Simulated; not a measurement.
# How long does CCSD(T) take for CH2Cl2F?

CH2Cl2F has 6 atoms, and is taken here with a charge of −1 and with spin multiplicity 1. A run at the CCSD(T)/def2-TZVPPD level (213 basis functions) needed 56 s, on 4 threads of an Arm Neoverse V2. Every run below took under a minute.

Neighbour distances: C–Cl 1.79 Å, C–F 1.37 Å, C–H 1.09 to 1.10 Å. No bond of normal length joins CH2ClF and Cl, which come within 2.29 Å. The geometry need not be a minimum. Single points, computed with an electronic-structure code. Each one ran with 4 threads of an Arm Neoverse V2.

| Method | Basis | Energy (hartree) | Correlation energy (hartree) | HOMO–LUMO gap (eV) | Wall time | Notes |
| --- | --- | --- | --- | --- | --- | --- |
| LDA | def2-TZVPPD (213 functions) | −1055.74333 | – | – | 0.75 s |  |
| PBE-D4 | def2-TZVPPD (213 functions) | −1059.20426 | – | – | 1.1 s |  |
| B97M-V | def2-TZVPPD (213 functions) | −1059.44426 | – | – | 6.0 s |  |
| r²SCAN-D4 | def2-TZVPPD (213 functions) | −1059.59484 | – | – | 2.7 s |  |
| HF | STO-3G (30 functions) | −1045.67674 | – | – | 0.10 s |  |
| B3LYP-D4 | def2-TZVPPD (213 functions) | −1059.76508 | – | – | 1.9 s |  |
| PBE0-D4 | def2-TZVPPD (213 functions) | −1059.27818 | – | 4.92 | 1.9 s |  |
| ωB97M-V | def2-TZVPPD (213 functions) | −1059.63135 | – | – | 5.0 s |  |
| B2PLYP | def2-TZVPPD (213 functions) | −1059.37518 | – | – | 3.4 s | 12 frozen orbitals |
| MP2 | def2-QZVPPD (353 functions) | −1058.54149 | −0.89679 | – | 8.5 s | 12 frozen orbitals |
| RPA@PBE | def2-TZVPPD (213 functions) | −1058.88404 | −1.31903 | – | 3.1 s | 12 frozen orbitals |
| CCSD(T) | def2-TZVPPD (213 functions) | −1058.51368 | −0.89886 | – | 56 s | 12 frozen orbitals |

With matching settings and hardware, B2PLYP/def2-TZVPPD took about 2.9 times as long as PBE-D4/def2-TZVPPD, RPA@PBE/def2-TZVPPD about 2.7 times and CCSD(T)/def2-TZVPPD about 49 times. No ratio to PBE-D4/def2-TZVPPD is drawn for MP2/def2-QZVPPD, since the runs differ in settings.

The CCSD(T)/def2-TZVPPD run was launched with `dft run in.yaml --threads 4 --pin off --events-out ev --progress --plain --max-ram 9574MiB`.

Each time is the wall time of a single run on a shared host, where other jobs can slow it. The program was a development build of December 2026, and later builds may differ in speed. Unless noted, its times include a search for a lower state from other starts. Results belong to these settings; their convergence is not shown here.
